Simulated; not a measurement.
# The cost of calculations on Al12P12

Al12P12 has 24 atoms, and is taken here as neutral and with spin multiplicity 3, which need not be its ground state. A run at the PBE0-D4/def2-SVP level (432 basis functions) finished in 33 s, on one NVIDIA H100 GPU and 2 threads of an AMD EPYC 7R13 (Zen 3). Every run below took under a minute.

Neighbour distances: Al–P 2.31 to 2.43 Å, Al–Al 2.89 Å. Single points, run with an electronic-structure code. Settings: def2-SVP (432 functions); unrestricted; no search from other starts; density fitting. Each one ran with one NVIDIA H100 GPU and 2 threads of an AMD EPYC 7R13 (Zen 3).

| Method | Energy (hartree) | Wall time | Notes |
| --- | --- | --- | --- |
| PBE-D4 | −7000.69693 | 14 s | started from an earlier run |
| PBE0-D4 | −7001.29068 | 33 s |  |

No cost ratio is given, since the runs differ in settings.

The PBE0-D4 run was launched with `dft run in.yaml --threads 2 --pin off --events-out ev --progress --plain --max-ram 22528MiB --backend cuda --devices 0, --max-vram 18GiB`.

Times are wall-clock times, each measured once on a shared host, where other jobs can slow it. Other jobs may have used the GPU too. The program was a development build of December 2026, and later builds may differ in speed. The results hold for the settings shown, and need not be converged.
